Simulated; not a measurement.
# Timings for Ge2O2: PBE, CCSD(T) and more

Ge2O2 has 4 atoms, and is taken here with a charge of +1 and with spin multiplicity 2. A run at the CCSD(T)/def2-SVP level (92 basis functions) needed 15 s, on 4 threads of an Arm Neoverse V2, building on an earlier run.

Neighbour distances: Ge–O 1.69 to 1.93 Å. Single points, computed with an electronic-structure code. Settings: unrestricted; no search from other starts; started from an earlier run. Each run used 4 threads of an Arm Neoverse V2.

| Method | Basis | Energy (hartree) | Correlation energy (hartree) | Wall time | Notes |
| --- | --- | --- | --- | --- | --- |
| PBE-D4 | def2-TZVP (158 functions) | −4303.47645 | – | 2.2 s | also forces |
| r²SCAN-D4 | def2-TZVP (158 functions) | −4304.14530 | – | 6.0 s |  |
| HF | def2-TZVP (158 functions) | −4300.29016 | – | 4.9 s |  |
| PBE0-D4 | def2-TZVP (158 functions) | −4303.55274 | – | 6.0 s |  |
| ωB97M-V | def2-TZVP (158 functions) | −4303.97992 | – | 24 s |  |
| CCSD(T) | def2-SVP (92 functions) | −4300.32254 | −0.75887 | 15 s | 20 frozen orbitals |

No ratio to PBE-D4/def2-TZVP is drawn for the higher levels, since the runs differ in settings. The T1 diagnostic reaches 0.054, so coupled cluster is less dependable here than usual.

The CCSD(T)/def2-SVP run was launched with `dft run in.yaml --threads 4 --pin off --events-out ev --progress --plain --max-ram 3916MiB`.

Each time is the wall time of a single run on a host shared with other jobs, which makes it rough. The program was a development build of December 2026, and later builds may differ in speed. Results belong to these settings; their convergence is not shown here.
